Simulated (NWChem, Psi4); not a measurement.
# BH2SeCl: results and run times by method

BH2SeCl (SMILES ClB[SeH]) has 5 atoms, and is taken here as neutral and with spin multiplicity 1.

Neighbour distances: B–Se 1.92 Å, B–Cl 1.74 Å, Se–H 1.47 Å, B–H 1.19 Å. Single points, run with NWChem 7.3.0.
- PBE-D3(0) (cc-pVDZ): 57 s on 1 thread of an Intel Xeon Platinum 8488C (Sapphire Rapids); energy −2887.24337 hartree
- HF (3-21G, 48 functions; also forces): 3.3 s on 1 thread of an Intel Xeon 6975P-C (Granite Rapids); energy −2871.51372 hartree, HOMO–LUMO gap 12.41 eV, dipole 2.25 D
- B3LYP (6-31G*, 73 functions; Cartesian functions; also forces): 22 s on 1 thread of an Intel Xeon 6975P-C (Granite Rapids); energy −2887.60311 hartree, HOMO–LUMO gap 6.07 eV, dipole 1.47 D
- MP2 (3-21G, 48 functions; 15 frozen orbitals): 3.3 s on 1 thread of an AMD EPYC 7R43 (Zen 3); energy −2871.66600 hartree, correlation energy −0.15228 hartree

No ratio to PBE-D3(0)/cc-pVDZ is drawn for B3LYP/6-31G* or MP2/3-21G, since the runs differ in hardware and settings.

The geometry is the same as above. Single points, computed with Psi4 1.11. Settings: def2-SVPD (104 functions).
- HSE06 (also forces): energy −2886.94985 hartree, HOMO–LUMO gap 5.55 eV, dipole 1.36 D
- CCSD(T) (15 frozen orbitals): energy −2885.31835 hartree, correlation energy −0.51887 hartree

The CCSD(T)/def2-SVPD run was launched with `python run_ase.py`.

Each time is the wall time of a single run on a host shared with other jobs, which makes it rough. The results hold for the settings shown, and need not be converged.
